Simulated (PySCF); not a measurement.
# What ωB97X-D and PBE0 cost for C7H12GaN

C7H12GaN (SMILES CCc1cc[n+]([GaH3-])cc1) has 21 atoms, and is taken here as neutral and with spin multiplicity 1. An NMR calculation at the PBE0/pcSseg-1 level (237 basis functions) finished in 42 s in PySCF, on 1 thread of an Arm Neoverse V2. Every run below took under a minute.

Neighbour distances include: Ga–N 2.12 Å, C–N 1.34 Å, C–C 1.39 to 1.53 Å, Ga–H 1.58 to 1.59 Å. NMR calculations, computed with PySCF 2.14.0 (with in-house routines). Settings: pcSseg-1 (237 functions); density fitting. Each one ran with 1 thread of an Arm Neoverse V2.
- PBE0 (continuum solvent, tetrahydrofuran): 42 s; mean C shielding 71.3 ppm, mean H shielding 26.69 ppm, HOMO–LUMO gap 6.24 eV
- ωB97X-D: 57 s; mean C shielding 71.3 ppm, mean H shielding 26.81 ppm, HOMO–LUMO gap 8.93 eV

No cost ratio is given, since the runs differ in settings.

Times are wall-clock times, each measured once on a shared host, where other jobs can slow it. Results belong to these settings; their convergence is not shown here.
